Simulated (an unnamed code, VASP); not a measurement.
# Timings for IrAsS: r²SCAN

The system is a crystal of composition IrAsS. A relaxation of cell and atoms at the r²SCAN+rVV10 level (6 atoms, 8×8×4 k mesh) took 86 min in VASP, with 1 MPI rank on an Intel Xeon (Emerald Rapids).

Starting cell: 6 atoms, space group P4/nmm, edges of 3.339, 3.339 and 9.541 Å, angles of 90°, 17.73 Å³ per atom. Relaxation of cell and atoms, run with VASP 6.6.1. Settings: plane waves to 550 eV with PAW (As, Ir, S); an 8×8×4 k mesh; no spin polarisation. r²SCAN+rVV10 took 86 min with 1 MPI rank on an Intel Xeon (Emerald Rapids). Result: relaxed volume 18.39 Å³/atom, no gap.

The time of r²SCAN+rVV10 includes a first relaxation with PBE, which took 15 min.

Starting cell: 6 atoms, space group P4/nmm, edges of 3.820, 3.820 and 6.742 Å, angles of 90°, 16.40 Å³ per atom. Relaxation of cell and atoms, computed with the unnamed code. Settings: plane waves to 420 eV with PAW; a 6×6×4 k mesh; no spin polarisation; PBEsol. Result: relaxed volume 17.73 Å³/atom, no gap.

Each step of the r²SCAN+rVV10 run was launched with `mpirun -np 1 vasp_std > vasp.out`.

Each time is the wall time of a single run on a shared host, where other jobs can slow it. The unnamed code was a development build of December 2026. The results hold for the settings shown, and need not be converged.
